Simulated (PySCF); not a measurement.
# How long does PBE0 take for C6H10N2?

C6H10N2 (SMILES CCn1ccc(C)n1) has 18 atoms, and is taken here as neutral and with spin multiplicity 1. An NMR calculation at the PBE0/pcSseg-1 level (186 basis functions) finished in 62 s in PySCF, on 1 thread of an Intel Xeon at 2.5 GHz.

Neighbour distances: N–N 1.33 Å, C–N 1.33 to 1.45 Å, C–C 1.38 to 1.52 Å, C–H 1.09 to 1.10 Å. NMR calculation with field gradients, computed with PySCF 2.14.0 (with in-house routines). Settings: pcSseg-1 (186 functions); density fitting; continuum solvent, chloroform. PBE0 took 62 s on 1 thread of an Intel Xeon at 2.5 GHz. Result: mean C shielding 104.7 ppm, mean H shielding 28.00 ppm, HOMO–LUMO gap 7.43 eV.

The geometry is the same as above. Single point, computed with PySCF 2.14.0 (with in-house routines). Settings: def2-TZVP (308 functions); density fitting; continuum solvent, chloroform. CAM-B3LYP took 82 s on 1 thread of an Intel Xeon at 2.5 GHz. Result: energy −344.09818 hartree, HOMO–LUMO gap 9.70 eV, dipole 2.53 D.

Times are wall-clock times, each measured once on a shared host, where other jobs can slow it. The results hold for the settings shown, and need not be converged.
